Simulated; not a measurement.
# The cost of calculations on GeO2

The system is a periodic cell of composition GeO2. A run at the HSE06 level (162 atoms, 1×1×1 k mesh) finished in 4.6 min, on one NVIDIA GB300 GPU and 8 threads of an Arm Neoverse V2.

Cell: 162 atoms, space group P3_121, edges of 14.972, 14.972 and 11.379 Å, angles of 90°, 90° and 120°, 13.64 Å³ per atom. Single points with forces, populations and analysis of states, run with an electronic-structure code. Settings: a 1×1×1 k mesh; no spin polarisation. Each one ran with one NVIDIA GB300 GPU and 8 threads of an Arm Neoverse V2.

| Method | Basis | Gap (eV) | Largest force (eV/Å) | Wall time |
| --- | --- | --- | --- | --- |
| r²SCAN | PAW, 500 eV | 4.07 | 0.265 | 19 s |
| HSE06 | PAW, 420 eV | 5.31 | 0.421 | 4.6 min |

No cost ratio is given, since the runs differ in settings.

The HSE06 run was launched with `dft run in.yaml --threads 8 --pin off --max-ram 118750MiB --runs-dir r --events-out ev --progress --plain --backend cuda --devices 0,`.

Each time is the wall time of a single run on a host shared with other jobs, which makes it rough. Other jobs may have used the GPU too. The program was a development build of December 2026, and later builds may differ in speed. Gaps are read on the k mesh, which can miss the band edges. Results belong to these settings; their convergence is not shown here.
